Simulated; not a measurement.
# YRh3B: results and run times by method

The system is a crystal of composition YRh3B. A relaxation of cell and atoms at the r²SCAN level (5 atoms, 8×8×8 k mesh) took 18 s, on 2 threads of an Intel Xeon Platinum 8488C (Sapphire Rapids). Every run below took under a minute.

Starting cell: 5 atoms, space group Pm-3m, edges of 4.164 Å, angles of 90°, 14.44 Å³ per atom. Relaxations of cell and atoms, run with an electronic-structure code. Settings: an 8×8×8 k mesh; no spin polarisation.

| Method | Basis | Relaxed volume (Å³/atom) | Gap (eV) | Wall time | Hardware | Notes |
| --- | --- | --- | --- | --- | --- | --- |
| LDA | PAW, 420 eV | 13.96 | none | 30 s | 2 threads, Intel Xeon at 2.5 GHz (Skylake/Cascade Lake) |  |
| PBEsol | PAW, 420 eV | 14.29 | none | 55 s | 2 threads, Intel Xeon at 2.5 GHz (Skylake/Cascade Lake) |  |
| r²SCAN | PAW, 500 eV | 14.56 | none | 18 s | 2 threads, Intel Xeon Platinum 8488C (Sapphire Rapids) | also fields on a grid |

No ratio to LDA is drawn for r²SCAN, since the runs differ in hardware and settings.

The r²SCAN run was launched with `dft run input.yaml --threads 2 --pin off --max-ram 5120MiB --backend cpu --events-out ev --progress --plain --runs-dir out`.

Times are wall-clock times, each measured once on a host shared with other jobs, which makes it rough. The times of the program are those of a development build of December 2026. The results hold for the settings shown, and need not be converged.
